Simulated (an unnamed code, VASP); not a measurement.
# InSe at 4 levels of theory: results, times and hardware

The system is a periodic cell of composition InSe.

Cell: 24 atoms, space group R3m, edges of 7.947, 11.921 and 8.447 Å, angles of 76.4°, 76.4° and 60°, 27.79 Å³ per atom. Single points with forces and stress, computed with the unnamed code. Settings: no spin polarisation.

| Method | Basis | k mesh | Gap (eV) | Pressure (GPa) | Largest force (eV/Å) | Wall time | Hardware |
| --- | --- | --- | --- | --- | --- | --- | --- |
| LDA | PAW (an earlier set), 420 eV | 1×1×1 shifted | 2.49 | −0.4 | 0.186 | 2.9 s | 8 threads, Intel Xeon 6975P-C (Granite Rapids) |
| PBEsol | PAW (an earlier set), 420 eV | 2×2×2 shifted | 1.61 | 1.7 | 0.146 | 6.0 s | 8 threads, Intel Xeon 6975P-C (Granite Rapids) |
| r²SCAN | PAW (an earlier set), 500 eV | 1×1×1 shifted | 2.79 | 2.6 | 0.213 | 3.9 s | 8 threads, Intel Xeon 6975P-C (Granite Rapids) |
| r²SCAN | PAW (an earlier set), 500 eV | 1×1×1 shifted | 2.79 | 2.6 | 0.213 | 2.6 s | 1 × NVIDIA H100 + 2 threads, AMD EPYC 7R13 (Zen 3) |

No ratio to LDA is drawn for r²SCAN (CPU) or r²SCAN (GPU), since the runs differ in hardware or settings.

The cell is the same as above. Single points with forces and stress, computed with VASP 6.6.1. Settings: no spin polarisation.

| Method | Basis | k mesh | Gap (eV) | Pressure (GPa) | Largest force (eV/Å) | Hardware | Notes |
| --- | --- | --- | --- | --- | --- | --- | --- |
| PBEsol | PAW (In_d, Se), 500 eV | 2×2×2 shifted | 1.60 | 1.8 | 0.165 | 1 MPI rank, AMD EPYC (Zen 5) |  |
| HSE06 | PAW (In_d, Se), 400 eV | 1×1×1 shifted | – | 2.0 | 0.195 | 1 MPI rank, Intel Xeon | PRECFOCK = Fast; symmetry off; also fields on a grid |

Each step of the HSE06 run was launched with `mpirun -np 1 vasp_std > vasp.out`.

Each time is the wall time of a single run on a shared host, where other jobs can slow it. Other jobs may have used the GPU too. The unnamed code was a development build of December 2026, and later builds may differ in speed. Gaps are read on the k mesh, which can miss the band edges. The 1×1×1 mesh is coarse, and a denser one would cost more. Results belong to these settings; their convergence is not shown here.
